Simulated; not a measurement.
# BAs2: results and run times by method

BAs2 has 3 atoms, and is taken here with a charge of −1 and with spin multiplicity 3, which need not be its ground state. A run at the PBE0-D4/def2-TZVPD level (145 basis functions) needed 7.0 s, on 4 threads of an Arm Neoverse V1. Every run below took under ten seconds.

Neighbour distances: As–As 2.92 Å, B–As 1.85 Å. Single points, computed with an electronic-structure code. Settings: def2-TZVPD (145 functions); unrestricted; no search from other starts. Each one ran with 4 threads of an Arm Neoverse V1.

| Method | Energy (hartree) | Wall time | Notes |
| --- | --- | --- | --- |
| PBE-D4 | −4495.88514 | 2.7 s | started from an earlier run |
| r²SCAN-D4 | −4496.55622 | 7.0 s | started from an earlier run |
| PBE0-D4 | −4496.01061 | 7.0 s |  |

No ratio to PBE-D4 is drawn for r²SCAN-D4 or PBE0-D4, because of different settings or a start from an earlier run. The highest filled level lies above zero in at least one run, where the extra charge is then held only by the finite basis. ⟨S²⟩ of the unrestricted determinant reaches 2.16, against 2.00 for a pure spin state.

The PBE0-D4 run was launched with `dft run in.yaml --threads 4 --pin off --events-out ev --progress --plain --max-ram 3916MiB`.

Times are wall-clock times, each measured once on a host shared with other jobs, which makes it rough. The times of the program are those of a development build of December 2026. Results belong to these settings; their convergence is not shown here.
